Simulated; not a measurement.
# The cost of calculations on CF

CF has 2 atoms, and is taken here as neutral and with spin multiplicity 6, which need not be its ground state. A run at the CCSD(T)/def2-QZVPP level (114 basis functions) took 5.5 s, on one NVIDIA H100 GPU and 2 threads of an AMD EPYC 7R13 (Zen 3). Every run below took under a minute.

Neighbour distances: C–F 1.32 Å. Single points, computed with an electronic-structure code.

| Method | Basis | Energy (hartree) | Correlation energy (hartree) | Wall time | Hardware | Notes |
| --- | --- | --- | --- | --- | --- | --- |
| PBE | cc-pVDZ (28 functions) | −137.00601 | – | 0.39 s | 1 thread, AMD EPYC 7R13 (Zen 3) | unrestricted |
| revPBE | cc-pVDZ (28 functions) | −137.11251 | – | 0.39 s | 1 thread, AMD EPYC 7R13 (Zen 3) | unrestricted |
| r²SCAN | cc-pVDZ (28 functions) | −137.10993 | – | 0.70 s | 1 thread, AMD EPYC 7R13 (Zen 3) | unrestricted |
| HF | cc-pVDZ (28 functions) | −136.65067 | – | 0.18 s | 1 thread, AMD EPYC 7R13 (Zen 3) | unrestricted |
| B3LYP | cc-pVDZ (28 functions) | −137.14432 | – | 0.37 s | 1 thread, AMD EPYC 7R13 (Zen 3) | unrestricted |
| PBE0 | cc-pVDZ (28 functions) | −137.02279 | – | 0.33 s | 1 thread, AMD EPYC 7R13 (Zen 3) | unrestricted |
| ωB97M-V | cc-pVDZ (28 functions) | −137.10604 | – | 1.1 s | 1 thread, AMD EPYC 7R13 (Zen 3) | unrestricted |
| B2PLYP | cc-pVDZ (28 functions) | −137.04050 | – | 0.39 s | 1 thread, AMD EPYC 7R13 (Zen 3) | 2 frozen orbitals; unrestricted |
| MP2 | 6-31G* (30 functions) | −136.80119 | −0.16783 | 0.30 s | 1 thread, Arm Neoverse V1 | 2 frozen orbitals; restricted open-shell; also forces |
| RPA@PBE | cc-pVDZ (28 functions) | −136.96497 | −0.32449 | 0.54 s | 1 thread, AMD EPYC 7R13 (Zen 3) | 2 frozen orbitals; unrestricted |
| SC-NEVPT2(9,8) | def2-mTZVP (38 functions) | −136.89588 | – | 0.54 s | 1 thread, Arm Neoverse V1 | frozen core; restricted open-shell; no search from other starts |
| CCSD(T) | cc-pVDZ (28 functions) | −136.85265 | −0.20198 | 0.73 s | 1 thread, AMD EPYC 7R13 (Zen 3) | 2 frozen orbitals; unrestricted |
| CCSD(T) | def2-QZVPP (114 functions) | −137.03356 | −0.30425 | 5.5 s | 1 × NVIDIA H100 + 2 threads, AMD EPYC 7R13 (Zen 3) | 2 frozen orbitals; unrestricted |
| CCSDT(Q) | cc-pVDZ (28 functions) | −136.85303 | −0.20236 | 5.0 s | 1 thread, AMD EPYC 7R13 (Zen 3) | 2 frozen orbitals; unrestricted |
| CCSDTQ | cc-pVDZ (28 functions) | −136.85305 | −0.20237 | 48 s | 1 × NVIDIA H100 + 2 threads, AMD EPYC 7R13 (Zen 3) | 2 frozen orbitals; unrestricted |
| full CI | 6-31G (18 functions) | −136.72337 | – | 24 s | 1 thread, Arm Neoverse V1 | 2 frozen orbitals; restricted open-shell |

No ratio to PBE/cc-pVDZ is drawn for the higher levels, because of different hardware or settings or searches for a lower state. CCSDTQ/cc-pVDZ lies 0.40 millihartree below CCSD(T)/cc-pVDZ.

The CCSD(T)/def2-QZVPP run was launched with `dft run in.yaml --threads 2 --pin off --events-out ev --progress --plain --max-ram 24576MiB --backend cuda --devices 0, --max-vram 18GiB`.

Each time is the wall time of a single run on a host shared with other jobs, which makes it rough. Other jobs may have used the GPU too. The times of the program are those of a development build of December 2026. Unless noted, its times include a search for a lower state from other starts. Results belong to these settings; their convergence is not shown here.
